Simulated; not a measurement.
Si27C26O at 3 levels of theory: results, times and hardware

The system is a supercell of composition Si27C26O with a charge of +2 per cell. A run at the HSE06 level (54 atoms, 1×1×1 shifted k mesh) needed 29 s, on 8 threads of an Intel Xeon Platinum 8259CL (Cascade Lake), building on an earlier run. Every run below took under a minute.

Cell: 54 atoms, edges of 9.291 Å, angles of 60°, 10.50 Å³ per atom. Single points with forces, run with an electronic-structure code. Settings: no spin polarisation. Hardware for each run: 8 threads of an Intel Xeon Platinum 8259CL (Cascade Lake).

Method  Basis                         k mesh         Gap (eV)  Largest force (eV/Å)  Wall time  Notes
PBE     PAW (an earlier set), 420 eV  2×2×2 shifted  1.74      0.006                 5.4 s      started from an earlier run; also populations and analysis of states
r²SCAN  PAW (an earlier set), 500 eV  2×2×2 shifted  2.12      0.054                 15 s
HSE06   PAW (an earlier set), 420 eV  1×1×1 shifted  2.74      0.171                 29 s       started from an earlier run; also populations and analysis of states

No ratio to PBE is drawn for r²SCAN or HSE06, since the runs differ in settings.

The HSE06 run was launched with:
    dft run input.yaml --threads 8 --pin off --max-ram 18841MiB --backend cpu --events-out ev --progress --plain --runs-dir out

Each time is the wall time of a single run on a host shared with other jobs, which makes it rough. The times of the program are those of a development build of December 2026. Gaps lie between the cell's highest filled and lowest empty level on the k mesh. The 1×1×1 mesh is coarse, and a denser one would cost more. The results hold for the settings shown, and need not be converged.
